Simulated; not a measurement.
# The cost of calculations on C35H23N7

C35H23N7 has 65 atoms, and is taken here with a charge of +1 and with spin multiplicity 2. A run at the PBE0-D4/def2-SVP level (703 basis functions) needed 15 s, on one NVIDIA H100 GPU and 2 threads of an AMD EPYC 7R13 (Zen 3). Every run below took under a minute.

Neighbour distances: C–N 1.33 to 1.35 Å, C–C 1.39 to 1.48 Å, C–H 1.10 to 1.11 Å. Single points, computed with an electronic-structure code. Settings: def2-SVP (703 functions); unrestricted; no search from other starts; density fitting. Hardware for each run: one NVIDIA H100 GPU and 2 threads of an AMD EPYC 7R13 (Zen 3).
- PBE-D4 (started from an earlier run): 12 s; energy −1727.37394 hartree
- PBE0-D4: 15 s; energy −1727.44632 hartree

No cost ratio is given, since the runs differ in settings.

The PBE0-D4 run was launched with `dft run in.yaml --threads 2 --pin off --events-out ev --progress --plain --max-ram 32768MiB --backend cuda --devices 0, --max-vram 18GiB`.

Times are wall-clock times, each measured once on a shared host, where other jobs can slow it. Other jobs may have used the GPU too. The times of the program are those of a development build of December 2026. Results belong to these settings; their convergence is not shown here.
